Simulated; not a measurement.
# PdS2: results and run times by method

PdS2 has 3 atoms, and is taken here with a charge of −1 and with spin multiplicity 2. A run at the CCSD(T)/def2-TZVPD level (132 basis functions) finished in 43 s, on 2 threads of an Arm Neoverse V2, building on an earlier run. Every run below took under a minute.

Neighbour distances: Pd–S 2.31 Å, S–S 2.02 Å. Single points, run with an electronic-structure code. Settings: def2-TZVPD (132 functions); unrestricted; core potential. Hardware for each run: 2 threads of an Arm Neoverse V2.

| Method | Energy (hartree) | Correlation energy (hartree) | Wall time | Notes |
| --- | --- | --- | --- | --- |
| PBE-D4 | −924.08729 | – | 8.5 s | no search from other starts; started from an earlier run |
| r²SCAN-D4 | −924.38430 | – | 10 s | no search from other starts; started from an earlier run |
| PBE0-D4 | −924.10850 | – | 18 s |  |
| CCSD(T) | −923.03857 | −0.87702 | 43 s | 10 frozen orbitals; no search from other starts; started from an earlier run |

No ratio to PBE-D4 is drawn for r²SCAN-D4, PBE0-D4 or CCSD(T), because of different settings or a start from an earlier run. The highest filled level lies above zero in at least one run, where the extra charge is then held only by the finite basis.

The CCSD(T) run was launched with `dft run in.yaml --threads 2 --pin off --events-out ev --progress --plain --max-ram 4352MiB`.

Each time is the wall time of a single run on a host shared with other jobs, which makes it rough. The times of the program are those of a development build of December 2026. Unless noted, its times include a search for a lower state from other starts. Results belong to these settings; their convergence is not shown here.
